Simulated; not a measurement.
H2SeS2: results and run times by method

H2SeS2 has 5 atoms, and is taken here as neutral and with spin multiplicity 1. A run at the CCSD(T)/def2-TZVPP level (160 basis functions) needed 38 s, on 2 threads of an Arm Neoverse V2. Every run below took under a minute.

Neighbour distances: Se–S 2.61 Å, S–S 1.92 Å, Se–H 1.47 Å. Single points, computed with an electronic-structure code. Settings: def2-TZVPP (160 functions). Each one ran with 2 threads of an Arm Neoverse V2.

Method     Energy (hartree)  Correlation energy (hartree)  HOMO–LUMO gap (eV)  Wall time  Notes
PBE-D4     −3198.42962       –                             –                   1.8 s
r²SCAN-D4  −3199.05313       –                             –                   4.0 s
B3LYP-D4   −3199.19741       –                             –                   2.9 s
PBE0-D4    −3198.55692       –                             2.11                2.5 s
ωB97M-V    −3198.92724       –                             –                   9.5 s
CCSD(T)    −3196.72943       −0.70821                      –                   38 s       19 frozen orbitals

With matching settings and hardware, r²SCAN-D4 took about 2.2 times as long as PBE-D4, ωB97M-V about 5.3 times and CCSD(T) about 21 times.

The CCSD(T) run was launched with:
    dft run in.yaml --threads 2 --pin off --events-out ev --progress --plain --max-ram 4352MiB

Times are wall-clock times, each measured once on a host shared with other jobs, which makes it rough. The program was a development build of December 2026, and later builds may differ in speed. Unless noted, its times include a search for a lower state from other starts. Results belong to these settings; their convergence is not shown here.
